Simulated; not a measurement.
# Ta11N20H at 3 levels of theory: results, times and hardware

The system is a supercell of composition Ta11N20H. A run at the HSE06 level (32 atoms, 1×1×1 shifted k mesh) finished in 29 s, on 8 threads of an Intel Xeon Platinum 8175M (Skylake), building on an earlier run. Every run below took under a minute.

Cell: 32 atoms, edges of 5.462, 10.924 and 10.235 Å, angles of 90°, 90° and 138.4°, 12.67 Å³ per atom. Single points with forces, run with an electronic-structure code. Settings: a 1×1×1 shifted k mesh; no spin polarisation. Each run used 8 threads of an Intel Xeon Platinum 8175M (Skylake).
- PBEsol (plane waves to 550 eV with PAW (an earlier set)): 4.3 s; gap 0.93 eV, largest force 0.028 eV/Å
- r²SCAN (plane waves to 500 eV with PAW (an earlier set)): 5.6 s; gap 1.17 eV, largest force 0.528 eV/Å
- HSE06 (plane waves to 420 eV with PAW (an earlier set); started from an earlier run; also populations and analysis of states): 29 s; gap 2.24 eV, largest force 1.092 eV/Å

No ratio to PBEsol is drawn for r²SCAN or HSE06, since the runs differ in settings.

The HSE06 run was launched with `dft run input.yaml --threads 8 --pin off --max-ram 19783MiB --backend cpu --events-out ev --progress --plain --runs-dir out`.

Each time is the wall time of a single run on a host shared with other jobs, which makes it rough. The times of the program are those of a development build of December 2026. Gaps lie between the cell's highest filled and lowest empty level on the k mesh. The 1×1×1 mesh is coarse, and a denser one would cost more. The results hold for the settings shown, and need not be converged.
